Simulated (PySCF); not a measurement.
# C5H13BSi: results and run times by method

C5H13BSi (SMILES CCBC1(C)C[SiH2]1) has 20 atoms, and is taken here as neutral and with spin multiplicity 1. A run at the B3LYP/def2-SVP level (167 basis functions) finished in 11 s in PySCF, on 1 thread of an Arm Neoverse V1.

Neighbour distances include: Si–C 1.87 to 1.94 Å, C–C 1.52 to 1.54 Å, B–C 1.52 to 1.59 Å, Si–H 1.45 to 1.46 Å. Single points, run with PySCF 2.14.0 (with in-house routines). Settings: def2-SVP (167 functions); density fitting. Each one ran with 1 thread of an Arm Neoverse V1.

| Method | Energy (hartree) | HOMO–LUMO gap (eV) | Dipole (D) | Wall time | Notes |
| --- | --- | --- | --- | --- | --- |
| TPSS | −512.48440 | 4.49 | 1.25 | 28 s |  |
| B3LYP | −512.43304 | 5.79 | 1.41 | 11 s | continuum solvent, cyclohexane |

No ratio is drawn from the two times, since the runs differ in settings.

Times are wall-clock times, each measured once on a shared host, where other jobs can slow it. The results hold for the settings shown, and need not be converged.
